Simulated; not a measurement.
RuCl: results and run times by method

RuCl has 2 atoms, and is taken here with a charge of +1 and with spin multiplicity 3, which need not be its ground state. A run at the B2PLYP/def2-QZVPP level (158 basis functions) finished in 46 s, on one NVIDIA H100 GPU and 2 threads of an AMD EPYC 7R13 (Zen 3). Every run below took under ten minutes.

Neighbour distances: Ru–Cl 2.09 Å. Single points, computed with an electronic-structure code. Settings: core potential.

Method   Basis                       Energy (hartree)  Correlation energy (hartree)  Wall time  Hardware                                            Notes
PBE      def2-SVP (49 functions)     −554.40626        –                             36 s       1 thread, Arm Neoverse V1                           unrestricted
B97M-V   def2-SVP (49 functions)     −554.44759        –                             3.3 min    1 thread, Arm Neoverse V1                           unrestricted
r²SCAN   def2-SVP (49 functions)     −554.58128        –                             98 s       1 thread, Arm Neoverse V1                           unrestricted; also forces
HF       def2-SVP (49 functions)     −553.17532        –                             9.5 s      1 thread, Arm Neoverse V1                           unrestricted
B3LYP    def2-SVP (49 functions)     −554.61616        –                             33 s       1 thread, Arm Neoverse V1                           unrestricted
BHLYP    def2-SVP (49 functions)     −554.46227        –                             70 s       1 thread, Arm Neoverse V1                           unrestricted
ωB97M-V  def2-SVP (49 functions)     −554.45789        –                             6.0 min    1 thread, Arm Neoverse V1                           unrestricted; also forces
B2PLYP   def2-SVP (49 functions)     −554.21822        –                             73 s       1 thread, Arm Neoverse V1                           9 frozen orbitals; unrestricted
B2PLYP   def2-QZVPP (158 functions)  −554.47266        –                             46 s       1 × NVIDIA H100 + 2 threads, AMD EPYC 7R13 (Zen 3)  9 frozen orbitals; unrestricted
RPA@PBE  def2-SVP (49 functions)     −553.58886        −0.46720                      42 s       1 thread, Arm Neoverse V1                           9 frozen orbitals; unrestricted
CCSD(T)  def2-SVP (49 functions)     −553.45155        −0.29815                      81 s       1 thread, Arm Neoverse V1                           9 frozen orbitals; restricted open-shell; also forces

No ratio to PBE/def2-SVP is drawn for the higher levels, because of different hardware or settings or searches for a lower state. ⟨S²⟩ of the unrestricted determinant reaches 3.02, against 2.00 for a pure spin state. The T1 diagnostic reaches 0.063, so coupled cluster is less dependable here than usual.

The B2PLYP/def2-QZVPP run was launched with:
    dft run in.yaml --threads 2 --pin off --events-out ev --progress --plain --max-ram 23808MiB --backend cuda --devices 0, --max-vram 18GiB

Each time is the wall time of a single run on a host shared with other jobs, which makes it rough. Other jobs may have used the GPU too. The program was a development build of December 2026, and later builds may differ in speed. Unless noted, its times include a search for a lower state from other starts. The results hold for the settings shown, and need not be converged.
